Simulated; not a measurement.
# SnSiH2F2: results and run times by method

SnSiH2F2 (SMILES [H][Sn]([F])=[SiH]F) has 6 atoms, and is taken here as neutral and with spin multiplicity 1. A run at the r²SCAN-D4/def2-SVP level (82 basis functions) took 1.2 s, on 2 threads of an Intel Xeon Platinum 8375C (Ice Lake). Every run below took under ten seconds.

Neighbour distances include: Sn–Si 2.71 Å, Sn–F 2.07 Å, Si–F 1.65 Å, Sn–H 2.05 Å. Single points, run with an electronic-structure code. Each one ran with 2 threads of an Intel Xeon Platinum 8375C (Ice Lake).
- r²SCAN-D4 (def2-SVP, 82 functions; no search from other starts; core potential): 1.2 s; energy −704.37853 hartree, HOMO–LUMO gap 1.29 eV
- HF (STO-3G, 48 functions): 0.44 s; energy −6445.98866 hartree

No ratio is drawn from the two times, since the runs differ in settings.

The r²SCAN-D4/def2-SVP run was launched with `dft run input.yaml --threads 2 --pin off --max-ram 4350MiB --events-out events.jsonl --progress --plain --runs-dir runs`.

Times are wall-clock times, each measured once on a host shared with other jobs, which makes it rough. The times of the program are those of a development build of December 2026. Unless noted, its times include a search for a lower state from other starts. Results belong to these settings; their convergence is not shown here.
